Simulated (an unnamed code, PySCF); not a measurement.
C3H5B2FO: results and run times by method

C3H5B2FO (SMILES CC#CBOBF) has 12 atoms, and is taken here as neutral and with spin multiplicity 1. A run at the CCSD(T)/def2-SVP level (123 basis functions) took 28 s in the unnamed code, on 2 threads of an Arm Neoverse V1.

Neighbour distances include: B–F 1.34 Å, B–O 1.34 to 1.36 Å, C–C 1.23 to 1.45 Å, B–C 1.52 Å. Single points, run with the unnamed code. Each run used 2 threads of an Arm Neoverse V1.

Method   Basis                       Energy (hartree)  Correlation energy (hartree)  Wall time  Notes
MP2      def2-TZVPP (287 functions)  −341.57190        −1.13779                      9.6 s      7 frozen orbitals
CCSD(T)  def2-SVP (123 functions)    −341.02249        −0.98598                      28 s       7 frozen orbitals

No ratio is drawn from the two times, since the runs differ in settings.

Another geometry was used too. Neighbour distances include: B–F 1.34 Å, B–O 1.29 to 1.32 Å, C–C 1.21 to 1.44 Å, B–C 1.52 Å. NMR calculation with field gradients, run with PySCF 2.14.0 (with in-house routines). Settings: pcSseg-1 (144 functions); density fitting; PBE0. Result: mean C shielding 114.8 ppm, mean H shielding 28.55 ppm, HOMO–LUMO gap 6.55 eV.

Neighbour distances include: B–F 1.34 Å, B–O 1.29 to 1.32 Å, C–C 1.21 to 1.44 Å, B–C 1.52 Å. Single point, computed with the unnamed code. Settings: def2-SVP (123 functions); no search from other starts. r²SCAN-D4 took 2.0 s on 2 threads of an Arm Neoverse V1. Result: energy −341.74050 hartree.

The CCSD(T)/def2-SVP run was launched with:
    dft run input.yaml --threads 2 --pin off --max-ram 4350MiB --events-out events.jsonl --progress --plain --runs-dir runs

Each time is the wall time of a single run on a host shared with other jobs, which makes it rough. The unnamed code was a development build of December 2026, and later builds may differ in speed. Unless noted, its times include a search for a lower state from other starts. Results belong to these settings; their convergence is not shown here.
